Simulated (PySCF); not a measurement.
# C5H10O2 at 2 levels of theory: results, times and hardware

C5H10O2 (SMILES C1CCOCOC1) has 17 atoms, and is taken here as neutral and with spin multiplicity 1. A run at the B3LYP/def2-TZVP level (277 basis functions) finished in 62 s in PySCF, on 1 thread of an Intel Xeon at 2.5 GHz. Every run below took under five minutes.

Neighbour distances: C–O 1.39 to 1.41 Å, C–C 1.52 to 1.53 Å, C–H 1.10 to 1.12 Å. NMR calculation, run with PySCF 2.14.0 (with in-house routines). Settings: pcSseg-1 (169 functions); density fitting; continuum solvent, chloroform. WP04 took 47 s on 1 thread of an Intel Xeon at 2.5 GHz. Result: mean C shielding 110.1 ppm, mean H shielding 28.55 ppm, HOMO–LUMO gap 8.64 eV.

The geometry is the same as above. Single point, run with PySCF 2.14.0 (with in-house routines). Settings: def2-TZVP (277 functions); density fitting; continuum solvent, chloroform. B3LYP took 62 s on 1 thread of an Intel Xeon at 2.5 GHz. Result: energy −347.11984 hartree, HOMO–LUMO gap 8.30 eV, dipole 2.55 D.

Each time is the wall time of a single run on a shared host, where other jobs can slow it. Results belong to these settings; their convergence is not shown here.
